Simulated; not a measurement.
# What PBE and CCSD(T) cost for BSi2NH7Cl2F

BSi2NH7Cl2F has 14 atoms, and is taken here as neutral and with spin multiplicity 1. A run at the CCSD(T)/def2-TZVPP level (359 basis functions) finished in 12 s, on one NVIDIA H100 GPU and 4 threads of an AMD EPYC 7R13 (Zen 3). Every run below took under a minute.

Neighbour distances include: B–Cl 1.77 Å, Si–N 1.76 Å, B–F 1.34 Å, B–N 1.40 Å. No bond of normal length joins BSi2NH6ClF and HCl, which come within 2.28 Å. The geometry need not be a minimum. Single points, run with an electronic-structure code.

| Method | Basis | Energy (hartree) | Correlation energy (hartree) | HOMO–LUMO gap (eV) | Wall time | Hardware | Notes |
| --- | --- | --- | --- | --- | --- | --- | --- |
| BLYP-D4 | def2-TZVPP (359 functions) | −1683.32006 | – | – | 3.0 s | 1 × NVIDIA H100 + 4 threads, AMD EPYC 7R13 (Zen 3) |  |
| PBE-D4 | def2-TZVPP (359 functions) | −1682.47110 | – | – | 2.7 s | 1 × NVIDIA H100 + 4 threads, AMD EPYC 7R13 (Zen 3) |  |
| B97M-V | def2-TZVPP (359 functions) | −1682.93759 | – | – | 3.3 s | 1 × NVIDIA H100 + 4 threads, AMD EPYC 7R13 (Zen 3) |  |
| r²SCAN-D4 | def2-TZVPP (359 functions) | −1683.15543 | – | – | 3.3 s | 1 × NVIDIA H100 + 4 threads, AMD EPYC 7R13 (Zen 3) |  |
| HF | STO-3G (58 functions) | −1660.78035 | – | – | 0.45 s | 4 threads, AMD EPYC 7R13 (Zen 3) |  |
| B3LYP-D4 | def2-TZVPP (359 functions) | −1683.46052 | – | – | 1.9 s | 1 × NVIDIA H100 + 4 threads, AMD EPYC 7R13 (Zen 3) |  |
| PBE0-D4 | def2-TZVPP (359 functions) | −1682.61831 | – | 8.27 | 2.7 s | 1 × NVIDIA H100 + 4 threads, AMD EPYC 7R13 (Zen 3) |  |
| ωB97M-V | def2-TZVPP (359 functions) | −1683.20426 | – | – | 8.0 s | 1 × NVIDIA H100 + 4 threads, AMD EPYC 7R13 (Zen 3) |  |
| PBE-QIDH | def2-TZVPP (359 functions) | −1682.25503 | – | – | 3.3 s | 1 × NVIDIA H100 + 4 threads, AMD EPYC 7R13 (Zen 3) | 23 frozen orbitals |
| MP2 | def2-QZVPP (661 functions) | −1681.19474 | −1.30139 | – | 6.5 s | 1 × NVIDIA H100 + 4 threads, AMD EPYC 7R13 (Zen 3) | 23 frozen orbitals |
| RPA@PBE | def2-TZVPP (359 functions) | −1681.75776 | −2.01031 | – | 3.3 s | 1 × NVIDIA H100 + 4 threads, AMD EPYC 7R13 (Zen 3) | 23 frozen orbitals |
| CCSD(T) | def2-TZVPP (359 functions) | −1681.16621 | −1.32501 | – | 12 s | 1 × NVIDIA H100 + 4 threads, AMD EPYC 7R13 (Zen 3) | 23 frozen orbitals |

No ratio to PBE-D4/def2-TZVPP is drawn for the higher levels, because of different settings or a GPU on a shared host.

The CCSD(T)/def2-TZVPP run was launched with `dft run in.yaml --threads 4 --pin off --events-out ev --progress --plain --max-ram 46080MiB --backend cuda --devices 0, --max-vram 37GiB`.

Times are wall-clock times, each measured once on a host shared with other jobs, which makes it rough. Other jobs may have used the GPU too. The times of the program are those of a development build of December 2026. Unless noted, its times include a search for a lower state from other starts. The results hold for the settings shown, and need not be converged.
